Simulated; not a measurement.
# Timings for AlSnGeH2O: HF and r²SCAN

AlSnGeH2O has 6 atoms, and is taken here with a charge of +1 and with spin multiplicity 1. A run at the r²SCAN-D4/def2-SVP level (100 basis functions) finished in 4.2 s, on 1 thread of an Intel Xeon Platinum 8375C (Ice Lake).

Neighbour distances: Ge–O 1.88 Å, Al–O 1.64 Å, Sn–H 2.00 Å, Ge–H 1.64 Å. No bond of normal length joins AlGeHO and SnH, which come within 3.27 Å. Single points, run with an electronic-structure code. Each run used 1 thread of an Intel Xeon Platinum 8375C (Ice Lake).
- r²SCAN-D4 (def2-SVP, 100 functions; no search from other starts; core potential): 4.2 s; energy −2609.46185 hartree, HOMO–LUMO gap 0.08 eV
- HF (STO-3G, 61 functions): 3.3 s; energy −8328.75596 hartree

No ratio is drawn from the two times, since the runs differ in settings.

The r²SCAN-D4/def2-SVP run was launched with `dft run input.yaml --threads 1 --pin off --max-ram 2610MiB --events-out events.jsonl --progress --plain --runs-dir runs`.

Each time is the wall time of a single run on a host shared with other jobs, which makes it rough. The program was a development build of December 2026, and later builds may differ in speed. Unless noted, its times include a search for a lower state from other starts. The results hold for the settings shown, and need not be converged.
